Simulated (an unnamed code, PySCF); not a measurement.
# Timings for HSO2: PBE, CCSD(T) and more

HSO2 (SMILES O=[SH+]=O) has 4 atoms, and is taken here with a charge of +1 and with spin multiplicity 1. A run at the CCSD(T)/def2-QZVPP level (207 basis functions) needed 78 s in the unnamed code, on 2 threads of an Intel Xeon at 2.5 GHz (Skylake/Cascade Lake).

Neighbour distances: S–O 1.40 Å, S–H 1.37 Å. Single points, run with the unnamed code. Each one ran with 2 threads of an Intel Xeon at 2.5 GHz (Skylake/Cascade Lake).

| Method | Basis | Energy (hartree) | Correlation energy (hartree) | Wall time | Notes |
| --- | --- | --- | --- | --- | --- |
| LDA | def2-TZVPP | −546.47847 | – | 2.7 s |  |
| PBE-D4 | def2-TZVPP | −548.59306 | – | 4.5 s |  |
| r²SCAN-D4 | def2-TZVPP | −548.80691 | – | 7.4 s |  |
| B3LYP-D4 | def2-TZVPP | −548.91051 | – | 4.8 s |  |
| PBE0-D4 | def2-SVP (51 functions) | −548.22953 | – | 2.8 s |  |
| ωB97M-V | def2-TZVPP | −548.83421 | – | 12 s |  |
| B2PLYP | def2-TZVPP | −548.68260 | – | 11 s | 7 frozen orbitals |
| CCSD(T) | def2-TZVPP | −548.17320 | −0.68672 | 22 s | 7 frozen orbitals |
| CCSD(T) | def2-QZVPP (207 functions) | −548.24273 | −0.73566 | 78 s | 7 frozen orbitals |

No ratio to PBE-D4/def2-TZVPP is drawn for the higher levels, because of different settings or possibly different loads on the hosts. A busy host probably lengthened several of these runs.

Another geometry was used too. Neighbour distances: S–O 1.42 Å, S–H 1.38 Å. Single points, computed with PySCF 2.14.0 (with in-house routines).

| Method | Basis | Energy (hartree) | Correlation energy (hartree) | HOMO–LUMO gap (eV) | Notes |
| --- | --- | --- | --- | --- | --- |
| HF | ma-def2-TZVP (117 functions) | −547.47906 | – | 14.98 | density fitting |
| ωB97X-D3(BJ) | def2-TZVP (105 functions) | −548.91415 | – | 12.29 | density fitting |
| MP2 | ma-def2-TZVP (117 functions) | −548.14175 | −0.66244 | – | 7 frozen orbitals |
| CCSD(T) | ma-def2-TZVP (117 functions) | −548.16900 | −0.68969 | – | 7 frozen orbitals |

No ratio to HF/ma-def2-TZVP is drawn for ωB97X-D3(BJ)/def2-TZVP, MP2/ma-def2-TZVP or CCSD(T)/ma-def2-TZVP, since the runs differ in hardware or settings. MP2/ma-def2-TZVP gives 96 % of the correlation energy of CCSD(T)/ma-def2-TZVP.

The CCSD(T)/def2-QZVPP run was launched with `dft run input.yaml --threads 2 --pin off --max-ram 5120MiB --backend cpu --events-out ev --progress --plain --runs-dir out`.

Times are wall-clock times, each measured once on a shared host, where other jobs can slow it. The unnamed code was a development build of December 2026, and later builds may differ in speed. Unless noted, its times include a search for a lower state from other starts. The results hold for the settings shown, and need not be converged.
